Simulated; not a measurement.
# CaI2 at 3 levels of theory: results, times and hardware

CaI2 has 3 atoms, and is taken here as neutral and with spin multiplicity 1. A run at the PBE0-D4/def2-TZVP level (136 basis functions) needed 1.8 s, on 4 threads of an Arm Neoverse V1, building on an earlier run. Every run below took under ten seconds.

Neighbour distances: I–I 3.36 Å, Ca–I 2.85 Å. Single points, run with an electronic-structure code. Settings: def2-TZVP (136 functions); no search from other starts; core potential; started from an earlier run. Hardware for each run: 4 threads of an Arm Neoverse V1.

| Method | Energy (hartree) | HOMO–LUMO gap (eV) | Wall time |
| --- | --- | --- | --- |
| PBE-D4 | −1272.87775 | 1.02 | 1.1 s |
| r²SCAN-D4 | −1273.32010 | 1.67 | 2.7 s |
| PBE0-D4 | −1272.97452 | 2.37 | 1.8 s |

No ratio to PBE-D4 is drawn for r²SCAN-D4 or PBE0-D4, because of a start from an earlier run.

The PBE0-D4 run was launched with `dft run in.yaml --threads 4 --pin off --events-out ev --progress --plain --max-ram 3916MiB`.

Times are wall-clock times, each measured once on a host shared with other jobs, which makes it rough. The program was a development build of December 2026, and later builds may differ in speed. The results hold for the settings shown, and need not be converged.
